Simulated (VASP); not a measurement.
# How long does r²SCAN take for AlO2?

The system is a crystal of composition AlO2. A run at the r²SCAN level (3 atoms, 12×12×12 k mesh) finished in 1.9 min in VASP, with 1 MPI rank on an Intel Xeon 6975P-C (Granite Rapids). Every run below took under ten minutes.

Cell: 3 atoms, space group Fm-3m, edges of 3.316 Å, angles of 60°, 8.59 Å³ per atom. Single points, computed with VASP 6.6.1. Settings: no spin polarisation.
- PBE (plane waves to 600 eV with PAW (Al, O); 40×40×40 mesh): 5.3 min with 1 MPI rank on an Intel Xeon (Emerald Rapids); no gap, pressure 3.8 GPa
- r²SCAN (plane waves to 660 eV with PAW (Al, O); 12×12×12 mesh): 1.9 min with 1 MPI rank on an Intel Xeon 6975P-C (Granite Rapids); no gap, pressure −3.5 GPa

No cost ratio is given, since the runs differ in hardware and settings. The time of r²SCAN includes a first step with PBE, which took 21 s.

Each step of the r²SCAN run was launched with `mpirun -np 1 vasp_std > vasp.out`.

Each time is the wall time of a single run on a shared host, where other jobs can slow it. Results belong to these settings; their convergence is not shown here.
